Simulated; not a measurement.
What HF and r²SCAN cost for AlSiH3O

AlSiH3O has 6 atoms, and is taken here with a charge of +1 and with spin multiplicity 2. A run at the r²SCAN-D4/def2-SVP level (65 basis functions) took 7.6 s, on 1 thread of an Intel Xeon at 2.5 GHz (Skylake/Cascade Lake). Every run below took under ten seconds.

Neighbour distances include: Al–Si 2.47 Å, Al–O 1.62 Å, Si–H 1.49 Å, Al–H 1.51 Å. Single points, computed with an electronic-structure code. Settings: unrestricted. Hardware for each run: 1 thread of an Intel Xeon at 2.5 GHz (Skylake/Cascade Lake).

Method     Basis                    Energy (hartree)  Wall time  Notes
r²SCAN-D4  def2-SVP (65 functions)  −608.30681        7.6 s      no search from other starts
HF         STO-3G (26 functions)    −599.98872        3.3 s

No cost ratio is given, since the runs differ in settings. A busy host probably lengthened the run of HF/STO-3G.

The r²SCAN-D4/def2-SVP run was launched with:
    dft run input.yaml --threads 1 --pin off --max-ram 2610MiB --events-out events.jsonl --progress --plain --runs-dir runs

Times are wall-clock times, each measured once on a shared host, where other jobs can slow it. The program was a development build of December 2026, and later builds may differ in speed. Unless noted, its times include a search for a lower state from other starts. The results hold for the settings shown, and need not be converged.
